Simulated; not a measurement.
# What PBE and PBE0 cost for CB3

CB3 has 4 atoms, and is taken here with a charge of −1 and with spin multiplicity 3, which need not be its ground state. A run at the PBE0-D4/def2-TZVPD level (148 basis functions) needed 1.2 s, on 4 threads of an Arm Neoverse V2. Every run below took under ten seconds.

Neighbour distances: B–C 1.42 Å, B–B 1.65 to 1.81 Å. Single points, computed with an electronic-structure code. Settings: def2-TZVPD (148 functions); unrestricted; no search from other starts. Each run used 4 threads of an Arm Neoverse V2.
- PBE-D4 (started from an earlier run): 1.0 s; energy −112.31692 hartree
- r²SCAN-D4 (started from an earlier run): 1.9 s; energy −112.41143 hartree
- PBE0-D4: 1.2 s; energy −112.32466 hartree

No ratio to PBE-D4 is drawn for r²SCAN-D4 or PBE0-D4, because of different settings or a start from an earlier run. The highest filled level lies above zero in at least one run, where the extra charge is then held only by the finite basis.

The PBE0-D4 run was launched with `dft run in.yaml --threads 4 --pin off --events-out ev --progress --plain --max-ram 3916MiB`.

Each time is the wall time of a single run on a host shared with other jobs, which makes it rough. The times of the program are those of a development build of December 2026. Results belong to these settings; their convergence is not shown here.
